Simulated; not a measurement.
# Timings for BNH3F: PBE, CCSD(T) and more

BNH3F has 6 atoms, and is taken here as neutral and with spin multiplicity 1. A run at the CCSD(T)/def2-TZVPP level (135 basis functions) needed 7.5 s, on 2 threads of an Arm Neoverse V2.

Neighbour distances: B–F 1.29 Å, B–N 1.23 Å, N–H 0.99 Å, H–H 0.75 Å. No bond of normal length joins BNHF and H2, which come within 2.93 Å. Single points, computed with an electronic-structure code. Each one ran with 2 threads of an Arm Neoverse V2.

| Method | Basis | Energy (hartree) | Correlation energy (hartree) | HOMO–LUMO gap (eV) | Wall time | Notes |
| --- | --- | --- | --- | --- | --- | --- |
| LDA | def2-TZVPP (135 functions) | −179.95505 | – | – | 0.45 s |  |
| PBE-D4 | def2-TZVPP (135 functions) | −181.14288 | – | – | 0.75 s |  |
| B97M-V | def2-TZVPP (135 functions) | −181.31114 | – | – | 3.1 s |  |
| r²SCAN-D4 | def2-TZVPP (135 functions) | −181.25560 | – | – | 1.3 s |  |
| B3LYP-D4 | def2-TZVPP (135 functions) | −181.36381 | – | – | 0.95 s |  |
| PBE0-D4 | def2-TZVPP (135 functions) | −181.14750 | – | 8.72 | 0.85 s |  |
| ωB97M-V | def2-TZVPP (135 functions) | −181.28598 | – | – | 2.8 s |  |
| PBE-QIDH | def2-TZVPP (135 functions) | −181.12303 | – | – | 1.4 s | 3 frozen orbitals |
| MP2 | def2-QZVPP (261 functions) | −181.04574 | −0.61887 | – | 3.7 s | 3 frozen orbitals |
| RPA@PBE | def2-TZVPP (135 functions) | −181.28565 | −0.89898 | – | 1.5 s | 3 frozen orbitals |
| CCSD(T) | def2-TZVPP (135 functions) | −181.02335 | −0.60562 | – | 7.5 s | 3 frozen orbitals |

At the same numerical settings on the same kind of machine, PBE-QIDH/def2-TZVPP took about 0.44 times as long as B97M-V/def2-TZVPP, RPA@PBE/def2-TZVPP about 0.49 times and CCSD(T)/def2-TZVPP about 2.5 times. A ratio under one can come from fewer iterations or a quieter host. No ratio to B97M-V/def2-TZVPP is drawn for B3LYP-D4/def2-TZVPP, PBE0-D4/def2-TZVPP or MP2/def2-QZVPP, because of different settings or a very short run.

The CCSD(T)/def2-TZVPP run was launched with `dft run in.yaml --threads 2 --pin off --events-out ev --progress --plain --max-ram 4352MiB`.

Each time is the wall time of a single run on a host shared with other jobs, which makes it rough. The program was a development build of December 2026, and later builds may differ in speed. Unless noted, its times include a search for a lower state from other starts. The results hold for the settings shown, and need not be converged.
